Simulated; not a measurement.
# Timings for C4H4BFO: r²SCAN, CCSD(T) and more

C4H4BFO (SMILES OC1=CB(F)C=C1) has 11 atoms, and is taken here as neutral and with spin multiplicity 1. A run at the CCSD(T)/def2-SVP level (118 basis functions) finished in 53 s, on 2 threads of an AMD EPYC (Zen 3). Every run below took under a minute.

Neighbour distances include: C–O 1.34 Å, B–F 1.33 Å, C–C 1.34 to 1.51 Å, B–C 1.54 to 1.61 Å. Single points, computed with an electronic-structure code. Hardware for each run: 2 threads of an AMD EPYC (Zen 3).

| Method | Basis | Energy (hartree) | Correlation energy (hartree) | HOMO–LUMO gap (eV) | Dipole (D) | Wall time | Notes |
| --- | --- | --- | --- | --- | --- | --- | --- |
| PBE0 | def2-SVPD (178 functions) | −354.13362 | – | 4.10 | 3.35 | 15 s | also forces |
| MP2 | def2-TZVPP (273 functions) | −354.14642 | −1.19266 | – | – | 26 s | 7 frozen orbitals |
| CCSD(T) | def2-SVP (118 functions) | −353.56663 | −1.02788 | – | – | 53 s | 7 frozen orbitals |

No ratio to PBE0/def2-SVPD is drawn for MP2/def2-TZVPP or CCSD(T)/def2-SVP, since the runs differ in settings.

Another geometry was used too. Neighbour distances include: C–O 1.34 Å, B–F 1.32 Å, C–C 1.33 to 1.49 Å, B–C 1.54 to 1.60 Å. Single point, computed with an electronic-structure code. Settings: def2-SVP (118 functions); no search from other starts. r²SCAN-D4 took 4.2 s on 2 threads of an AMD EPYC (Zen 3). Result: energy −354.31354 hartree, HOMO–LUMO gap 2.30 eV.

The CCSD(T)/def2-SVP run was launched with `dft run input.yaml --threads 2 --pin off --max-ram 5220MiB --events-out events.jsonl --progress --plain --runs-dir runs`.

Each time is the wall time of a single run on a host shared with other jobs, which makes it rough. The program was a development build of December 2026, and later builds may differ in speed. Unless noted, its times include a search for a lower state from other starts. The results hold for the settings shown, and need not be converged.
